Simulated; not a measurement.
# CFGeS at 4 levels of theory: results, times and hardware

CFGeS (SMILES F[C]1=[Ge][S]1) has 4 atoms, and is taken here as neutral and with spin multiplicity 2. A run at the CCSD(T)/def2-SVP level (78 basis functions) needed 16 s, on 1 thread of an Arm Neoverse V2.

Neighbour distances: Ge–S 2.61 Å, Ge–C 1.92 Å, C–S 1.71 Å, C–F 1.33 Å. Single points, run with an electronic-structure code. Settings: unrestricted. Each run used 1 thread of an Arm Neoverse V2.
- PBE0 (def2-TZVPD, 177 functions; also forces): 14 s; energy −2612.62312 hartree, dipole 1.76 D
- MP2 (def2-TZVPP, 152 functions; 16 frozen orbitals): 11 s; energy −2610.98914 hartree, correlation energy −0.77886 hartree
- CCSD(T) (def2-SVP, 78 functions; 16 frozen orbitals): 16 s; energy −2610.31101 hartree, correlation energy −0.67687 hartree

No ratio to PBE0/def2-TZVPD is drawn for MP2/def2-TZVPP or CCSD(T)/def2-SVP, since the runs differ in settings.

Another geometry was used too. Neighbour distances: Ge–S 2.34 Å, Ge–C 1.86 Å, C–S 1.74 Å, C–F 1.33 Å. Single point, run with an electronic-structure code. Settings: def2-SVP (78 functions); unrestricted; no search from other starts. r²SCAN-D4 took 3.6 s on 1 thread of an Arm Neoverse V2. Result: energy −2612.50177 hartree.

The CCSD(T)/def2-SVP run was launched with `dft run input.yaml --threads 1 --pin off --max-ram 2610MiB --events-out events.jsonl --progress --plain --runs-dir runs`.

Each time is the wall time of a single run on a shared host, where other jobs can slow it. The program was a development build of December 2026, and later builds may differ in speed. Unless noted, its times include a search for a lower state from other starts. Results belong to these settings; their convergence is not shown here.
